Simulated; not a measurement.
# How long does r²SCAN take for CBF2Si?

CBF2Si (SMILES B#C[Si](F)F) has 5 atoms, and is taken here as neutral and with spin multiplicity 2. A run at the r²SCAN-D4/def2-SVP level (74 basis functions) needed 6.9 s, on 1 thread of an AMD EPYC (Zen 3).

Neighbour distances: Si–F 1.59 to 1.60 Å, Si–C 1.74 Å, B–C 1.36 Å. Single points, computed with an electronic-structure code. Settings: unrestricted. Hardware for each run: 1 thread of an AMD EPYC (Zen 3).
- r²SCAN-D4 (def2-SVP, 74 functions; no search from other starts): 6.9 s; energy −551.61790 hartree
- HF (STO-3G, 29 functions): 1.5 s; energy −543.24510 hartree

No ratio is drawn from the two times, since the runs differ in settings. ⟨S²⟩ of the unrestricted determinant reaches 1.09, against 0.75 for a pure spin state.

The r²SCAN-D4/def2-SVP run was launched with `dft run input.yaml --threads 1 --pin off --max-ram 2610MiB --events-out events.jsonl --progress --plain --runs-dir runs`.

Times are wall-clock times, each measured once on a host shared with other jobs, which makes it rough. The program was a development build of December 2026, and later builds may differ in speed. Unless noted, its times include a search for a lower state from other starts. Results belong to these settings; their convergence is not shown here.
